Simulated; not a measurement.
# The cost of calculations on Sn4H2

Sn4H2 has 6 atoms, and is taken here with a charge of +1 and with spin multiplicity 2. A run at the CCSD(T)/def2-SVP level (114 basis functions) needed 2.0 min, on 4 threads of an Arm Neoverse V1, building on an earlier run. Every run below took under five minutes.

Neighbour distances: Sn–Sn 2.86 to 3.01 Å, Sn–H 1.83 to 1.91 Å. Single points, computed with an electronic-structure code. Settings: unrestricted; no search from other starts; core potential. Hardware for each run: 4 threads of an Arm Neoverse V1.
- PBE-D4 (def2-TZVP, 212 functions; started from an earlier run): 8.0 s; energy −858.23799 hartree
- r²SCAN-D4 (def2-TZVP, 212 functions; started from an earlier run): 18 s; energy −858.54508 hartree
- PBE0-D4 (def2-TZVP, 212 functions): 34 s; energy −858.25419 hartree
- CCSD(T) (def2-SVP, 114 functions; 16 frozen orbitals; started from an earlier run): 2.0 min; energy −854.79099 hartree, correlation energy −0.44951 hartree

No ratio to PBE-D4/def2-TZVP is drawn for r²SCAN-D4/def2-TZVP, PBE0-D4/def2-TZVP or CCSD(T)/def2-SVP, because of different settings or a start from an earlier run.

The CCSD(T)/def2-SVP run was launched with `dft run in.yaml --threads 4 --pin off --events-out ev --progress --plain --max-ram 4787MiB`.

Each time is the wall time of a single run on a host shared with other jobs, which makes it rough. The times of the program are those of a development build of December 2026. The results hold for the settings shown, and need not be converged.
